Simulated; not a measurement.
# How long does r²SCAN take for Y4ZnGa3?

The system is a crystal of composition Y4ZnGa3. A run at the r²SCAN level (8 atoms, 6×6×6 k mesh) finished in 2.2 min, on 1 thread of an Intel Xeon at 2.7 GHz. Every run below took under five minutes.

Cell: 8 atoms, space group Imm2, edges of 4.101, 4.295 and 11.367 Å, angles of 100.9°, 100.4° and 90°, 24.15 Å³ per atom. Single point with forces, stress, Bader charges and fields on a grid, run with an electronic-structure code. Settings: plane waves to 420 eV with PAW; an 8×8×8 k mesh; no spin polarisation. PBE took 3.0 min on 2 threads of an Arm Neoverse N1. Result: no gap, pressure −0.2 GPa, largest force 0.078 eV/Å.

Another cell: 8 atoms, space group Imm2, edges of 11.367 Å, angles of 159.2°, 158.2° and 30.3°, 24.15 Å³ per atom. Single point with forces and stress, run with an electronic-structure code. Settings: plane waves to 500 eV with PAW; a 6×6×6 k mesh; no spin polarisation. r²SCAN took 2.2 min on 1 thread of an Intel Xeon at 2.7 GHz. Result: no gap, pressure −0.9 GPa, largest force 0.231 eV/Å.

The r²SCAN run was launched with `dft run input.yaml --threads 1 --pin off --max-ram 2560MiB --backend cpu --events-out ev --progress --plain --runs-dir out`.

Times are wall-clock times, each measured once on a host shared with other jobs, which makes it rough. The program was a development build of December 2026, and later builds may differ in speed. Results belong to these settings; their convergence is not shown here.
